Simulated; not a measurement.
# What HF and r²SCAN cost for CH3GeSi

CH3GeSi (SMILES C[Si]#[Ge+]) has 6 atoms, and is taken here with a charge of +1 and with spin multiplicity 1. A run at the r²SCAN-D4/def2-SVP level (79 basis functions) needed 9.3 s, on 2 threads of an Arm Neoverse V2.

Neighbour distances: Ge–Si 2.30 Å, Si–C 1.89 Å, C–H 1.09 Å. Single points, computed with an electronic-structure code. Each run used 2 threads of an Arm Neoverse V2.

| Method | Basis | Energy (hartree) | Wall time | Notes |
| --- | --- | --- | --- | --- |
| r²SCAN-D4 | def2-SVP (79 functions) | −2405.58845 | 9.3 s | no search from other starts |
| HF | STO-3G (35 functions) | −2376.19242 | 0.48 s |  |

No ratio is drawn from the two times, since the runs differ in settings.

The r²SCAN-D4/def2-SVP run was launched with `dft run input.yaml --threads 2 --pin off --max-ram 4350MiB --events-out events.jsonl --progress --plain --runs-dir runs`.

Times are wall-clock times, each measured once on a host shared with other jobs, which makes it rough. The times of the program are those of a development build of December 2026. Unless noted, its times include a search for a lower state from other starts. The results hold for the settings shown, and need not be converged.
